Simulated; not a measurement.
Timings for Be7: PBE, PBE0 and more

Be7 has 7 atoms, and is taken here as neutral and with spin multiplicity 1. A run at the PBE0/def2-TZVP level (133 basis functions) finished in 1.1 s, on 4 threads of an Arm Neoverse V2, building on an earlier run.

Neighbour distances: Be–Be 2.01 to 2.36 Å. Single points, computed with an electronic-structure code. Settings: def2-TZVP (133 functions); no search from other starts; started from an earlier run. Hardware for each run: 4 threads of an Arm Neoverse V2.

Method  Energy (hartree)  HOMO–LUMO gap (eV)  Wall time
PBE     −102.80678        0.37                1.0 s
r²SCAN  −102.94375        0.47                1.9 s
PBE0    −102.83019        1.66                1.1 s

No ratio to PBE is drawn for r²SCAN or PBE0, because of a start from an earlier run.

The PBE0 run was launched with:
    dft run in.yaml --threads 4 --pin off --events-out ev --progress --plain --max-ram 3916MiB

Each time is the wall time of a single run on a host shared with other jobs, which makes it rough. The program was a development build of December 2026, and later builds may differ in speed. The results hold for the settings shown, and need not be converged.
